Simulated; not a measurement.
# The cost of calculations on Au2ZnCl4

The system is a crystal of composition Au2ZnCl4. A relaxation of cell and atoms at the r²SCAN+rVV10 level (7 atoms, 6×6×6 k mesh) needed 5.2 min, on 4 threads of an Arm Neoverse V1. Every run below took under ten minutes.

Starting cell: 7 atoms, space group R-3m, edges of 12.760 Å, angles of 18.4°, 25.88 Å³ per atom. Relaxation of cell and atoms, run with an electronic-structure code. Settings: plane waves to 500 eV with PAW; a 6×6×6 k mesh; no spin polarisation. r²SCAN+rVV10 took 5.2 min on 4 threads of an Arm Neoverse V1. Result: relaxed volume 21.23 Å³/atom, no gap.

Starting cell: 7 atoms, space group R-3m, edges of 13.260 Å, angles of 17.2°, 25.35 Å³ per atom. Relaxation of cell and atoms, run with an electronic-structure code. Settings: plane waves to 420 eV with PAW; a 6×6×6 k mesh; no spin polarisation. PBEsol took 58 s on 4 threads of an Arm Neoverse V1. Result: relaxed volume 25.88 Å³/atom, no gap.

The r²SCAN+rVV10 run was launched with `dft run input.yaml --threads 4 --pin off --max-ram 4608MiB --backend cpu --events-out ev --progress --plain --runs-dir out`.

Each time is the wall time of a single run on a shared host, where other jobs can slow it. The times of the program are those of a development build of December 2026. Results belong to these settings; their convergence is not shown here.
